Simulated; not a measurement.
# The cost of calculations on C7H5NO

C7H5NO (SMILES C#Cc1ocnc1C=C) has 14 atoms, and is taken here as neutral and with spin multiplicity 1. A run at the CCSD(T)/def2-SVP level (151 basis functions) needed 2.0 min, on 2 threads of an Arm Neoverse V1. Every run below took under five minutes.

Neighbour distances: C–O 1.35 to 1.38 Å, C–N 1.29 to 1.39 Å, C–C 1.22 to 1.45 Å, C–H 1.07 to 1.09 Å. Single points, computed with an electronic-structure code. Hardware for each run: 2 threads of an Arm Neoverse V1.
- MP2 (def2-TZVPP, 349 functions; 9 frozen orbitals): 33 s; energy −398.84908 hartree, correlation energy −1.50701 hartree
- CCSD(T) (def2-SVP, 151 functions; 9 frozen orbitals): 2.0 min; energy −398.22276 hartree, correlation energy −1.33150 hartree

No cost ratio is given, since the runs differ in settings.

Another geometry was used too. Neighbour distances: C–O 1.34 to 1.36 Å, C–N 1.29 to 1.37 Å, C–C 1.20 to 1.44 Å, C–H 1.05 to 1.08 Å. Single point, computed with an electronic-structure code. Settings: def2-SVP (151 functions); no search from other starts. r²SCAN-D4 took 5.1 s on 2 threads of an Arm Neoverse V1. Result: energy −399.10395 hartree, HOMO–LUMO gap 3.61 eV.

The CCSD(T)/def2-SVP run was launched with `dft run input.yaml --threads 2 --pin off --max-ram 5220MiB --events-out events.jsonl --progress --plain --runs-dir runs`.

Each time is the wall time of a single run on a shared host, where other jobs can slow it. The times of the program are those of a development build of December 2026. Unless noted, its times include a search for a lower state from other starts. The results hold for the settings shown, and need not be converged.
